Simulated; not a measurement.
# Timings for C3H8F2OSi: r²SCAN, CCSD(T) and more

C3H8F2OSi (SMILES C[SiH2]OCC(F)F) has 15 atoms, and is taken here as neutral and with spin multiplicity 1. A run at the CCSD(T)/def2-SVP level (142 basis functions) took 38 s, on 4 threads of an Arm Neoverse V1.

Neighbour distances include: Si–O 1.68 Å, Si–C 1.87 Å, C–F 1.36 to 1.37 Å, C–O 1.40 Å. Single points, run with an electronic-structure code. Each run used 4 threads of an Arm Neoverse V1.
- PBE0 (def2-SVPD, 217 functions; also forces): 7.2 s; energy −682.67848 hartree, HOMO–LUMO gap 8.79 eV, dipole 0.98 D
- MP2 (def2-TZVPP, 340 functions; 11 frozen orbitals): 9.3 s; energy −682.52862 hartree, correlation energy −1.36705 hartree
- CCSD(T) (def2-SVP, 142 functions; 11 frozen orbitals): 38 s; energy −681.73548 hartree, correlation energy −1.15426 hartree

No ratio to PBE0/def2-SVPD is drawn for MP2/def2-TZVPP or CCSD(T)/def2-SVP, since the runs differ in settings.

Another geometry was used too. Neighbour distances include: Si–O 1.63 Å, Si–C 1.89 Å, C–F 1.35 to 1.36 Å, C–O 1.38 Å. Single point, computed with an electronic-structure code. Settings: def2-SVP (142 functions); no search from other starts. r²SCAN-D4 took 2.1 s on 4 threads of an Arm Neoverse V1. Result: energy −682.95457 hartree.

The CCSD(T)/def2-SVP run was launched with `dft run input.yaml --threads 4 --pin off --max-ram 7830MiB --events-out events.jsonl --progress --plain --runs-dir runs`.

Each time is the wall time of a single run on a shared host, where other jobs can slow it. The times of the program are those of a development build of December 2026. Unless noted, its times include a search for a lower state from other starts. The results hold for the settings shown, and need not be converged.
